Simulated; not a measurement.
# What PBE and r²SCAN cost for Mg4SO3

The system is a crystal of composition Mg4SO3. A run at the r²SCAN level (8 atoms, 6×6×6 k mesh) finished in 8.9 s, on 2 threads of an Arm Neoverse V2.

Cell: 8 atoms, space group P-43m, edges of 4.840 Å, angles of 90°, 14.17 Å³ per atom. Single points with forces, stress and bands on a path, run with an electronic-structure code. Settings: a 6×6×6 k mesh; no spin polarisation. Each run used 2 threads of an Arm Neoverse V2.

| Method | Basis | Gap (eV) | Pressure (GPa) | Largest force (eV/Å) | Wall time |
| --- | --- | --- | --- | --- | --- |
| PBE | PAW, 420 eV | 1.99 | 2.7 | 0.004 | 4.2 s |
| r²SCAN | PAW, 500 eV | 2.59 | 0.0 | 0.005 | 8.9 s |

No ratio is drawn from the two times, since the runs differ in settings.

The r²SCAN run was launched with `dft run input.yaml --threads 2 --pin off --max-ram 3686MiB --backend cpu --events-out ev --progress --plain --runs-dir out`.

Times are wall-clock times, each measured once on a host shared with other jobs, which makes it rough. The times of the program are those of a development build of December 2026. Gaps are read on the k mesh, which can miss the band edges. The results hold for the settings shown, and need not be converged.
